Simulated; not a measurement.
# What LDA and CCSD(T) cost for C8H14FHfNO

C8H14FHfNO has 26 atoms, and is taken here as neutral and with spin multiplicity 1. A run at the CCSD(T)/def2-TZVPP level (593 basis functions) took 96 s, on one NVIDIA H100 GPU and 11 threads of an AMD EPYC 7R13 (Zen 3). Every run below took under five minutes.

Neighbour distances include: Hf–F 1.94 Å, Hf–O 1.93 Å, Hf–N 2.04 Å, Hf–C 2.50 to 2.86 Å. Single points, run with an electronic-structure code. Settings: core potential. Hardware for each run: one NVIDIA H100 GPU and 11 threads of an AMD EPYC 7R13 (Zen 3).

| Method | Basis | Energy (hartree) | Correlation energy (hartree) | HOMO–LUMO gap (eV) | Dipole (D) | Wall time | Notes |
| --- | --- | --- | --- | --- | --- | --- | --- |
| LDA | def2-TZVPP (593 functions) | −586.89976 | – | 3.97 | – | 3.7 s |  |
| BLYP-D4 | def2-TZVPP (593 functions) | −591.35728 | – | 4.10 | – | 3.6 s |  |
| B97M-V | def2-TZVPP (593 functions) | −591.49917 | – | 4.56 | – | 5.5 s |  |
| r²SCAN-D4 | def2-TZVPP (593 functions) | −591.27606 | – | 4.48 | 2.28 | 4.5 s | also forces |
| HSE06-D4 | def2-TZVPP (593 functions) | −590.89247 | – | 5.40 | – | 3.6 s |  |
| PBE0-D4 | def2-TZVPP (593 functions) | −590.92421 | – | 6.18 | – | 4.5 s |  |
| ωB97X-V | def2-TZVPP (593 functions) | −591.35598 | – | 10.37 | – | 5.5 s |  |
| B2PLYP | def2-TZVPP (593 functions) | −591.00404 | – | – | – | 6.0 s | 11 frozen orbitals |
| MP2 | def2-QZVPP (1128 functions) | −590.32432 | −2.57105 | – | – | 9.5 s | 11 frozen orbitals |
| RPA@PBE | def2-TZVPP (593 functions) | −591.31760 | −3.72947 | – | – | 8.5 s | 11 frozen orbitals |
| CCSD(T) | def2-TZVPP (593 functions) | −590.26215 | −2.53351 | – | – | 96 s | 11 frozen orbitals |

No ratio to LDA/def2-TZVPP is drawn for the higher levels, because of different settings or a GPU on a shared host.

The CCSD(T)/def2-TZVPP run was launched with `dft run in.yaml --threads 11 --pin off --events-out ev --progress --plain --max-ram 174080MiB --backend cuda --devices 0, --max-vram 75GiB`.

Times are wall-clock times, each measured once on a shared host, where other jobs can slow it. The times of the program are those of a development build of December 2026. Unless noted, its times include a search for a lower state from other starts. The results hold for the settings shown, and need not be converged.
